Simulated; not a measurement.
# In3H3O6 at 2 levels of theory: results, times and hardware

In3H3O6 has 12 atoms, and is taken here with a charge of +1 and with spin multiplicity 2. A run at the PBE0-D4/def2-SVP level (177 basis functions) finished in 9.0 s, on 4 threads of an Arm Neoverse V1, building on an earlier run. Every run below took under ten seconds.

Neighbour distances: In–O 2.05 to 2.57 Å, O–O 1.31 to 1.49 Å, O–H 0.97 to 0.99 Å. Single points, computed with an electronic-structure code. Settings: def2-SVP (177 functions); unrestricted; no search from other starts; core potential; started from an earlier run. Hardware for each run: 4 threads of an Arm Neoverse V1.
- PBE-D4: 5.0 s; energy −1022.53303 hartree
- PBE0-D4: 9.0 s; energy −1022.48356 hartree

No cost ratio is given, because of a start from an earlier run.

The PBE0-D4 run was launched with `dft run in.yaml --threads 4 --pin off --events-out ev --progress --plain --max-ram 4787MiB`.

Times are wall-clock times, each measured once on a shared host, where other jobs can slow it. The program was a development build of December 2026, and later builds may differ in speed. Results belong to these settings; their convergence is not shown here.
